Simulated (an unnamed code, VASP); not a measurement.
What r²SCAN cost for CCl2F2

The system is a crystal of composition CCl2F2. A relaxation of cell and atoms at the r²SCAN+rVV10 level (10 atoms, 6×6×6 k mesh) needed 5.3 min in the unnamed code, on 4 threads of an Arm Neoverse V2.

Starting cell: 10 atoms, space group Fdd2, edges of 8.579, 6.022 and 9.742 Å, angles of 60.6°, 37.7° and 81.7°, 23.87 Å³ per atom. Relaxation of cell and atoms, run with the unnamed code. Settings: plane waves to 500 eV with PAW; a 6×6×6 k mesh; no spin polarisation. r²SCAN+rVV10 took 5.3 min on 4 threads of an Arm Neoverse V2. Result: relaxed volume 18.77 Å³/atom, gap 6.00 eV.

The cell is the same as at the start above. Single point with forces and stress, computed with VASP 6.6.1. Settings: plane waves to 600 eV with PAW (C, Cl, F); a 6×6×6 k mesh; no spin polarisation; PBEsol. Result: gap 5.73 eV, pressure 0.3 GPa, largest force 0.714 eV/Å.

The forces show that the atoms are well away from equilibrium.

The r²SCAN+rVV10 run was launched with:
    dft run input.yaml --threads 4 --pin off --max-ram 4608MiB --backend cpu --events-out ev --progress --plain --runs-dir out

Each time is the wall time of a single run on a host shared with other jobs, which makes it rough. The times of the unnamed code are those of a development build of December 2026. Gaps are read on the k mesh, which can miss the band edges. Results belong to these settings; their convergence is not shown here.
